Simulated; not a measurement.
# How long does CCSD(T) take for C2H11BN2Si2?

C2H11BN2Si2 has 18 atoms, and is taken here as neutral and with spin multiplicity 1. A run at the CCSD(T)/def2-SVP level (161 basis functions) needed 34 s, on 4 threads of an Arm Neoverse V2. Every run below took under a minute.

Neighbour distances include: Si–Si 2.59 Å, Si–N 1.77 Å, Si–C 1.91 Å, C–C 1.53 Å. Single points, run with an electronic-structure code. Each run used 4 threads of an Arm Neoverse V2.
- MP2 (def2-TZVPP, 393 functions; 15 frozen orbitals): 10 s; energy −794.93414 hartree, correlation energy −1.10732 hartree
- CCSD(T) (def2-SVP, 161 functions; 15 frozen orbitals): 34 s; energy −794.38031 hartree, correlation energy −1.00559 hartree

No cost ratio is given, since the runs differ in settings.

Another geometry was used too. Neighbour distances include: Si–Si 2.68 Å, Si–N 1.75 to 1.76 Å, Si–C 1.92 Å, C–C 1.52 Å. Single point, computed with an electronic-structure code. Settings: def2-SVP (161 functions); no search from other starts. r²SCAN-D4 took 2.2 s on 4 threads of an Arm Neoverse V2. Result: energy −795.76235 hartree.

The CCSD(T)/def2-SVP run was launched with `dft run input.yaml --threads 4 --pin off --max-ram 7830MiB --events-out events.jsonl --progress --plain --runs-dir runs`.

Each time is the wall time of a single run on a shared host, where other jobs can slow it. The program was a development build of December 2026, and later builds may differ in speed. Unless noted, its times include a search for a lower state from other starts. Results belong to these settings; their convergence is not shown here.
